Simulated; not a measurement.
# The cost of calculations on C4H10Si3

C4H10Si3 (SMILES C#C[SiH]([SiH3])[SiH2]C=C) has 17 atoms, and is taken here as neutral and with spin multiplicity 1. A run at the CCSD(T)/def2-SVP level (160 basis functions) finished in 95 s, on 2 threads of an Intel Xeon at 2.5 GHz (Skylake/Cascade Lake). Every run below took under five minutes.

Neighbour distances include: Si–Si 2.36 to 2.37 Å, Si–C 1.84 to 1.88 Å, C–C 1.22 to 1.34 Å, Si–H 1.49 to 1.50 Å. Single points, computed with an electronic-structure code. Hardware for each run: 2 threads of an Intel Xeon at 2.5 GHz (Skylake/Cascade Lake).

| Method | Basis | Energy (hartree) | Correlation energy (hartree) | Wall time | Notes |
| --- | --- | --- | --- | --- | --- |
| MP2 | def2-TZVPP (390 functions) | −1025.09821 | −0.99306 | 66 s | 19 frozen orbitals |
| CCSD(T) | def2-SVP (160 functions) | −1024.55818 | −0.93431 | 95 s | 19 frozen orbitals |

No ratio is drawn from the two times, since the runs differ in settings.

Another geometry was used too. Neighbour distances include: Si–Si 2.32 to 2.33 Å, Si–C 1.86 to 1.88 Å, C–C 1.20 to 1.32 Å, Si–H 1.46 to 1.48 Å. Single point, computed with an electronic-structure code. Settings: def2-SVP (160 functions); no search from other starts. r²SCAN-D4 took 6.0 s on 2 threads of an Intel Xeon at 2.5 GHz (Skylake/Cascade Lake). Result: energy −1026.25555 hartree, HOMO–LUMO gap 5.27 eV.

The CCSD(T)/def2-SVP run was launched with `dft run input.yaml --threads 2 --pin off --max-ram 5220MiB --events-out events.jsonl --progress --plain --runs-dir runs`.

Each time is the wall time of a single run on a shared host, where other jobs can slow it. The times of the program are those of a development build of December 2026. Unless noted, its times include a search for a lower state from other starts. Results belong to these settings; their convergence is not shown here.
